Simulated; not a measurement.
# InSi3H4F: results and run times by method

InSi3H4F has 9 atoms, and is taken here as neutral and with spin multiplicity 1. A run at the CCSD(T)/def2-SVP level (114 basis functions) took 14 s, on 2 threads of an Intel Xeon Platinum 8259CL (Cascade Lake). Every run below took under a minute.

Neighbour distances include: In–Si 2.47 to 3.15 Å, Si–Si 2.21 to 2.34 Å, Si–F 1.64 Å, In–H 1.72 to 2.06 Å. Single points, run with an electronic-structure code. Settings: core potential. Each one ran with 2 threads of an Intel Xeon Platinum 8259CL (Cascade Lake).
- MP2 (def2-TZVPP, 263 functions; 20 frozen orbitals): 18 s; energy −1158.71840 hartree, correlation energy −0.89624 hartree
- CCSD(T) (def2-SVP, 114 functions; 20 frozen orbitals): 14 s; energy −1158.01095 hartree, correlation energy −0.63474 hartree

No cost ratio is given, since the runs differ in settings.

The CCSD(T)/def2-SVP run was launched with `dft run input.yaml --threads 2 --pin off --max-ram 4350MiB --events-out events.jsonl --progress --plain --runs-dir runs`.

Times are wall-clock times, each measured once on a host shared with other jobs, which makes it rough. The times of the program are those of a development build of December 2026. Unless noted, its times include a search for a lower state from other starts. Results belong to these settings; their convergence is not shown here.
